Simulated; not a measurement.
C2H4FSi at 6 levels of theory: results, times and hardware

C2H4FSi has 8 atoms, and is taken here with a charge of +1 and with spin multiplicity 1. A run at the CCSD(T)/def2-TZVPP level (191 basis functions) finished in 1.7 min, on 2 threads of an Arm Neoverse V1. Every run below took under five minutes.

Neighbour distances: Si–F 2.05 Å, Si–C 1.71 to 1.73 Å, F–H 0.94 Å, C–H 1.08 to 1.09 Å. Single points, computed with an electronic-structure code. Settings: def2-TZVPP (191 functions). Hardware for each run: 2 threads of an Arm Neoverse V1.

Method     Energy (hartree)  Correlation energy (hartree)  HOMO–LUMO gap (eV)  Wall time  Notes
PBE-D4     −467.21488        –                             –                   2.5 s
r²SCAN-D4  −467.43542        –                             –                   5.0 s
B3LYP-D4   −467.58371        –                             –                   2.9 s
PBE0-D4    −467.23130        –                             2.82                2.9 s
ωB97M-V    −467.45770        –                             –                   9.0 s
CCSD(T)    −466.78672        −0.75310                      –                   1.7 min    8 frozen orbitals

At the same numerical settings on the same kind of machine, r²SCAN-D4 took about 2.0 times as long as PBE-D4, ωB97M-V about 3.7 times and CCSD(T) about 41 times.

The CCSD(T) run was launched with:
    dft run in.yaml --threads 2 --pin off --events-out ev --progress --plain --max-ram 4352MiB

Times are wall-clock times, each measured once on a shared host, where other jobs can slow it. The program was a development build of December 2026, and later builds may differ in speed. Unless noted, its times include a search for a lower state from other starts. Results belong to these settings; their convergence is not shown here.
